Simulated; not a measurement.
# What HF and r²SCAN cost for C4H6Cl2Si

C4H6Cl2Si (SMILES Cl[SiH2]C12CC1C2Cl) has 13 atoms, and is taken here as neutral and with spin multiplicity 1. A run at the r²SCAN-D4/def2-SVP level (140 basis functions) finished in 2.4 s, on 4 threads of an Arm Neoverse V1. Every run below took under ten seconds.

Neighbour distances include: Si–Cl 2.01 Å, C–Cl 1.76 Å, Si–C 1.86 Å, C–C 1.48 to 1.51 Å. Single points, run with an electronic-structure code. Each one ran with 4 threads of an Arm Neoverse V1.

| Method | Basis | Energy (hartree) | Wall time | Notes |
| --- | --- | --- | --- | --- |
| r²SCAN-D4 | def2-SVP (140 functions) | −1365.23771 | 2.4 s | no search from other starts |
| HF | STO-3G (53 functions) | −1347.85223 | 0.22 s |  |

No cost ratio is given, since the runs differ in settings.

The r²SCAN-D4/def2-SVP run was launched with `dft run input.yaml --threads 4 --pin off --max-ram 7830MiB --events-out events.jsonl --progress --plain --runs-dir runs`.

Each time is the wall time of a single run on a host shared with other jobs, which makes it rough. The program was a development build of December 2026, and later builds may differ in speed. Unless noted, its times include a search for a lower state from other starts. The results hold for the settings shown, and need not be converged.
